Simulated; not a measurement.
# What PBE and CCSD(T) cost for Cu2

Cu2 has 2 atoms, and is taken here with a charge of +1 and with spin multiplicity 2. A run at the CCSD(T)/def2-TZVPP level (128 basis functions) needed 17 s, on 4 threads of an Arm Neoverse V1. Every run below took under a minute.

Neighbour distances: Cu–Cu 2.28 Å. Single points, computed with an electronic-structure code. Settings: unrestricted. Each one ran with 4 threads of an Arm Neoverse V1.

| Method | Basis | Energy (hartree) | Correlation energy (hartree) | Wall time | Notes |
| --- | --- | --- | --- | --- | --- |
| PBE-D4 | def2-TZVPP (128 functions) | −3280.26880 | – | 11 s |  |
| r²SCAN-D4 | def2-TZVPP (128 functions) | −3280.72044 | – | 26 s |  |
| B3LYP-D4 | def2-TZVPP (128 functions) | −3280.85705 | – | 4.2 s |  |
| PBE0-D4 | def2-TZVPP (128 functions) | −3280.26967 | – | 3.2 s |  |
| ωB97M-V | def2-TZVPP (128 functions) | −3280.57734 | – | 13 s |  |
| B2PLYP | def2-TZVPP (128 functions) | −3280.20118 | – | 3.5 s | 18 frozen orbitals |
| MP2 | def2-QZVPP (200 functions) | −3278.73473 | −1.00767 | 44 s | 18 frozen orbitals |
| CCSD(T) | def2-TZVPP (128 functions) | −3278.50846 | −0.86201 | 17 s | 18 frozen orbitals |

No ratio to PBE-D4/def2-TZVPP is drawn for the higher levels, because of different settings or searches for a lower state.

The CCSD(T)/def2-TZVPP run was launched with `dft run in.yaml --threads 4 --pin off --events-out ev --progress --plain --max-ram 10444MiB`.

Each time is the wall time of a single run on a shared host, where other jobs can slow it. The times of the program are those of a development build of December 2026. Unless noted, its times include a search for a lower state from other starts. The results hold for the settings shown, and need not be converged.
